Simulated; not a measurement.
# Ir2CuS4 at 2 levels of theory: results, times and hardware

The system is a crystal of composition Ir2CuS4. A run at the r²SCAN level (14 atoms, 6×6×6 k mesh) finished in 7.6 s, on 4 threads of an AMD EPYC 9R45 (Zen 5). Every run below took under ten seconds.

Cell: 14 atoms, space group Fd-3m, edges of 6.917 Å, angles of 60°, 16.72 Å³ per atom. Single points with forces, stress and bands on a path, computed with an electronic-structure code. Settings: a 6×6×6 k mesh; no spin polarisation. Each one ran with 4 threads of an AMD EPYC 9R45 (Zen 5).

| Method | Basis | Gap (eV) | Pressure (GPa) | Largest force (eV/Å) | Wall time | Notes |
| --- | --- | --- | --- | --- | --- | --- |
| PBEsol | PAW, 420 eV | none | 0.0 | 0.000 | 4.1 s | also fields on a grid |
| r²SCAN | PAW, 500 eV | none | 3.5 | 0.187 | 7.6 s |  |

No cost ratio is given, since the runs differ in settings.

The r²SCAN run was launched with `dft run input.yaml --threads 4 --pin off --max-ram 10240MiB --backend cpu --events-out ev --progress --plain --runs-dir out`.

Each time is the wall time of a single run on a shared host, where other jobs can slow it. The times of the program are those of a development build of December 2026. The results hold for the settings shown, and need not be converged.
